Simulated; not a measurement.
# In7As7H20: results and run times by method

In7As7H20 has 34 atoms, and is taken here with a charge of +1 and with spin multiplicity 2. A run at the PBE0-D4/def2-SVP level (506 basis functions) took 14 s, on one NVIDIA H100 GPU and 2 threads of an AMD EPYC 7R13 (Zen 3), building on an earlier run. Every run below took under a minute.

Neighbour distances include: In–In 3.25 Å, In–As 2.61 to 2.93 Å, As–As 2.87 Å, In–H 1.72 to 2.01 Å. Single points, computed with an electronic-structure code. Settings: def2-SVP (506 functions); unrestricted; no search from other starts; density fitting; core potential; started from an earlier run. Hardware for each run: one NVIDIA H100 GPU and 2 threads of an AMD EPYC 7R13 (Zen 3).

| Method | Energy (hartree) | Wall time |
| --- | --- | --- |
| PBE-D4 | −16989.79525 | 14 s |
| PBE0-D4 | −16990.27734 | 14 s |

No cost ratio is given, because of a start from an earlier run.

The PBE0-D4 run was launched with `dft run in.yaml --threads 2 --pin off --events-out ev --progress --plain --max-ram 32768MiB --backend cuda --devices 0, --max-vram 18GiB`.

Times are wall-clock times, each measured once on a host shared with other jobs, which makes it rough. Other jobs may have used the GPU too. The times of the program are those of a development build of December 2026. The results hold for the settings shown, and need not be converged.
